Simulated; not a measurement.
# What PBE and r²SCAN cost for Al3BiO3

The system is a crystal of composition Al3BiO3. A run at the r²SCAN level (7 atoms, 6×6×6 k mesh) needed 15 s, on 1 thread of an Intel Xeon 6975P-C (Granite Rapids).

Cell: 7 atoms, space group R3m, edges of 4.831 Å, angles of 100.9°, 15.11 Å³ per atom. Single points with forces and stress, computed with an electronic-structure code. Settings: no spin polarisation. Each one ran with 1 thread of an Intel Xeon 6975P-C (Granite Rapids).
- PBE (plane waves to 420 eV with PAW; 3×3×3 mesh): 1.7 s; gap 0.71 eV, pressure 0.1 GPa, largest force 0.036 eV/Å
- r²SCAN (plane waves to 500 eV with PAW; 6×6×6 mesh): 15 s; gap 1.18 eV, pressure −3.5 GPa, largest force 0.184 eV/Å

No ratio is drawn from the two times, since the runs differ in settings.

The r²SCAN run was launched with `dft run input.yaml --threads 1 --pin off --max-ram 2560MiB --backend cpu --events-out ev --progress --plain --runs-dir out`.

Each time is the wall time of a single run on a host shared with other jobs, which makes it rough. The program was a development build of December 2026, and later builds may differ in speed. Gaps are read on the k mesh, which can miss the band edges. Results belong to these settings; their convergence is not shown here.
